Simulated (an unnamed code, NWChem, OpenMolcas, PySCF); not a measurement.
# C2H5AlBN: results and run times by method

C2H5AlBN has 10 atoms, and is taken here as neutral and with spin multiplicity 1. A run at the CCSD(T)/def2-TZVPP level (236 basis functions) needed 6.2 min in the unnamed code, on 2 threads of an Arm Neoverse V2.

Neighbour distances include: Al–N 1.85 Å, Al–C 1.92 to 2.22 Å, C–N 1.36 Å, C–C 1.39 Å. Single points, run with the unnamed code. Each run used 2 threads of an Arm Neoverse V2.

| Method | Basis | Energy (hartree) | Correlation energy (hartree) | HOMO–LUMO gap (eV) | Dipole (D) | Wall time | Notes |
| --- | --- | --- | --- | --- | --- | --- | --- |
| BLYP-D4 | def2-TZVPP (236 functions) | −401.24334 | – | 2.87 | – | 2.9 s |  |
| revPBE-D4 | def2-TZVPP (236 functions) | −401.21095 | – | 2.96 | – | 2.7 s |  |
| B97M-V | def2-TZVPP (236 functions) | −401.23996 | – | 3.29 | – | 13 s |  |
| r²SCAN-D4 | def2-TZVPP (236 functions) | −401.16625 | – | 3.35 | 4.12 | 6.5 s | also forces |
| HSE06-D4 | def2-TZVPP (236 functions) | −400.96521 | – | 3.99 | – | 3.8 s |  |
| PBE0-D4 | def2-TZVPP (236 functions) | −400.98071 | – | 4.75 | – | 3.5 s |  |
| ωB97X-V | def2-TZVPP (236 functions) | −401.19814 | – | 8.86 | – | 10 s |  |
| B2PLYP | def2-TZVPP (236 functions) | −401.03050 | – | – | – | 7.0 s | 9 frozen orbitals |
| MP2 | def2-QZVPP (448 functions) | −400.48878 | −0.73771 | – | – | 24 s | 9 frozen orbitals |
| RPA@PBE | def2-TZVPP (236 functions) | −400.84385 | −1.16360 | – | – | 7.5 s | 9 frozen orbitals |
| CCSD(T) | def2-TZVPP (236 functions) | −400.49549 | −0.75885 | – | – | 6.2 min | 9 frozen orbitals |

On like hardware and at like settings, B2PLYP/def2-TZVPP took about 2.5 times as long as BLYP-D4/def2-TZVPP, RPA@PBE/def2-TZVPP about 2.6 times and CCSD(T)/def2-TZVPP about 130 times. No ratio to BLYP-D4/def2-TZVPP is drawn for r²SCAN-D4/def2-TZVPP or MP2/def2-QZVPP, since the runs differ in settings.

Neighbour distances include: Al–N 1.85 Å, Al–C 1.92 to 2.22 Å, C–N 1.36 Å, C–C 1.39 Å. Single points, computed with OpenMolcas 26.06. Settings: 6-31G* (84 functions). Hardware for each run: 1 thread of an Intel Xeon 6975P-C (Granite Rapids).

| Method | Energy (hartree) | Correlation energy (hartree) | HOMO–LUMO gap (eV) | Dipole (D) | Notes |
| --- | --- | --- | --- | --- | --- |
| PBE | −400.83814 | – | 2.79 | 4.19 | also forces |
| r²SCAN | −401.06842 | – | 3.26 | 4.14 | also forces |
| HF | −399.64636 | – | 9.82 | 3.64 | also forces |
| B3LYP | −401.22040 | – | 4.19 | 4.02 | also forces |
| B2PLYP | −400.88779 | – | – | – | 9 frozen orbitals |
| MP2 | −400.17887 | −0.53251 | – | – | 9 frozen orbitals |
| CCSD(T) | −400.23887 | −0.59252 | – | – | 9 frozen orbitals |

MP2 gives 90 % of the correlation energy of CCSD(T).

The geometry is the same as just above. Single points with forces, computed with PySCF 2.14.0. Hardware for each run: 1 thread of an Intel Xeon at 2.5 GHz (Skylake/Cascade Lake).

| Method | Basis | Energy (hartree) | HOMO–LUMO gap (eV) | Dipole (D) |
| --- | --- | --- | --- | --- |
| PBE | def2-SVPD (144 functions) | −400.68378 | 2.93 | 4.12 |
| TPSS | def2-TZVP (191 functions) | −401.34243 | 3.09 | 4.14 |
| HF | def2-SVP (99 functions) | −399.47281 | 10.01 | 3.77 |
| PBE0 | def2-SVP (99 functions) | −400.71351 | 4.71 | 4.16 |

The geometry is the same as just above. Single points, computed with NWChem 7.3.0. Settings: 6-31G* (84 functions). Each run used 1 thread of an AMD EPYC 7R43 (Zen 3).

| Method | Energy (hartree) | Correlation energy (hartree) | HOMO–LUMO gap (eV) | Dipole (D) | Notes |
| --- | --- | --- | --- | --- | --- |
| PBE | −400.83814 | – | – | – | also forces |
| HF | −399.64636 | – | – | 3.64 | also forces |
| PBE0 | −400.88306 | – | 4.65 | 4.04 | also forces |
| MP2 | −400.17887 | −0.53251 | – | – | 9 frozen orbitals; also forces |
| CCSD(T) | −400.23887 | −0.59251 | – | – | 9 frozen orbitals |

MP2 gives 90 % of the correlation energy of CCSD(T).

The CCSD(T)/def2-TZVPP run was launched with `dft run in.yaml --threads 2 --pin off --events-out ev --progress --plain --max-ram 4352MiB`.

Times are wall-clock times, each measured once on a shared host, where other jobs can slow it. The unnamed code was a development build of December 2026, and later builds may differ in speed. Unless noted, its times include a search for a lower state from other starts. Results belong to these settings; their convergence is not shown here.
